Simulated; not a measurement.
What PBE and CCSD(T) cost for C2H11GeN

C2H11GeN has 15 atoms, and is taken here as neutral and with spin multiplicity 1. A run at the CCSD(T)/def2-TZVPP level (295 basis functions) took 4.5 min, on 8 threads of an Arm Neoverse V2. Every run below took under five minutes.

Neighbour distances include: Ge–N 1.84 Å, C–N 1.44 Å, Ge–H 1.54 to 1.55 Å, C–H 1.09 to 1.10 Å. No bond of normal length joins C2H9GeN and H2, which come within 2.51 Å. The geometry need not be a minimum. Single points, computed with an electronic-structure code. Each one ran with 8 threads of an Arm Neoverse V2.

Method     Basis                       Energy (hartree)  Correlation energy (hartree)  HOMO–LUMO gap (eV)  Wall time  Notes
BLYP-D4    def2-TZVPP (295 functions)  −2214.58538       –                             –                   1.9 s
PBE-D4     def2-TZVPP (295 functions)  −2214.08714       –                             –                   1.7 s
B97M-V     def2-TZVPP (295 functions)  −2214.19804       –                             –                   7.5 s
r²SCAN-D4  def2-TZVPP (295 functions)  −2214.49763       –                             –                   3.6 s
HF         STO-3G (44 functions)       −2186.67309       –                             –                   0.15 s
B3LYP-D4   def2-TZVPP (295 functions)  −2214.67028       –                             –                   2.2 s
PBE0-D4    def2-TZVPP (295 functions)  −2214.16563       –                             6.89                2.6 s
ωB97M-V    def2-TZVPP (295 functions)  −2214.37992       –                             –                   7.0 s
PBE-QIDH   def2-TZVPP (295 functions)  −2213.81722       –                             –                   5.5 s      12 frozen orbitals
MP2        def2-QZVPP (590 functions)  −2213.18003       −1.17314                      –                   26 s       12 frozen orbitals
RPA@PBE    def2-TZVPP (295 functions)  −2213.36222       −1.46715                      –                   4.9 s      12 frozen orbitals
CCSD(T)    def2-TZVPP (295 functions)  −2212.91066       −0.95315                      –                   4.5 min    12 frozen orbitals

On like hardware and at like settings, PBE-QIDH/def2-TZVPP took about 3.2 times as long as PBE-D4/def2-TZVPP, RPA@PBE/def2-TZVPP about 2.9 times and CCSD(T)/def2-TZVPP about 160 times. No ratio to PBE-D4/def2-TZVPP is drawn for MP2/def2-QZVPP, since the runs differ in settings.

The CCSD(T)/def2-TZVPP run was launched with:
    dft run in.yaml --threads 8 --pin off --events-out ev --progress --plain --max-ram 19148MiB

Times are wall-clock times, each measured once on a shared host, where other jobs can slow it. The program was a development build of December 2026, and later builds may differ in speed. Unless noted, its times include a search for a lower state from other starts. The results hold for the settings shown, and need not be converged.
